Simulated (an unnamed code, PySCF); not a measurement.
# How long does PBE0 take for C4H10N?

C4H10N (SMILES C[NH+]1CCC1) has 15 atoms, and is taken here with a charge of +1 and with spin multiplicity 1. A run at the PBE0/def2-SVP level (120 basis functions) finished in 67 s in PySCF, on 1 thread of an Intel Xeon at 2.7 GHz.

Neighbour distances: C–N 1.47 to 1.50 Å, C–C 1.53 Å, N–H 1.02 Å, C–H 1.09 Å. Single points with forces, run with PySCF 2.14.0. Each one ran with 1 thread of an Intel Xeon at 2.7 GHz.

| Method | Basis | Energy (hartree) | HOMO–LUMO gap (eV) | Wall time | Notes |
| --- | --- | --- | --- | --- | --- |
| BLYP | def2-SVP (120 functions) | −212.64017 | 8.03 | 59 s |  |
| HF | def2-SVP (120 functions) | −211.34421 | 17.49 | 21 s |  |
| B3LYP | 6-31G* (95 functions) | −212.92987 | 10.35 | 48 s | Cartesian functions |
| PBE0 | def2-SVP (120 functions) | −212.51797 | 10.57 | 67 s |  |

With matching settings and hardware, PBE0/def2-SVP took about 1.1 times as long as BLYP/def2-SVP. No ratio to BLYP/def2-SVP is drawn for B3LYP/6-31G*, since the runs differ in settings.

Another geometry was used too. Neighbour distances: C–N 1.46 to 1.50 Å, C–C 1.53 Å, N–H 1.02 Å, C–H 1.09 Å. Single point, run with the unnamed code. Settings: def2-SVP (120 functions); no search from other starts. r²SCAN-D4 result: energy −212.63506 hartree.

The PBE0/def2-SVP run was launched with `OMP_NUM_THREADS=1 python job.py`.

Each time is the wall time of a single run on a host shared with other jobs, which makes it rough. The unnamed code was a development build of December 2026. The results hold for the settings shown, and need not be converged.
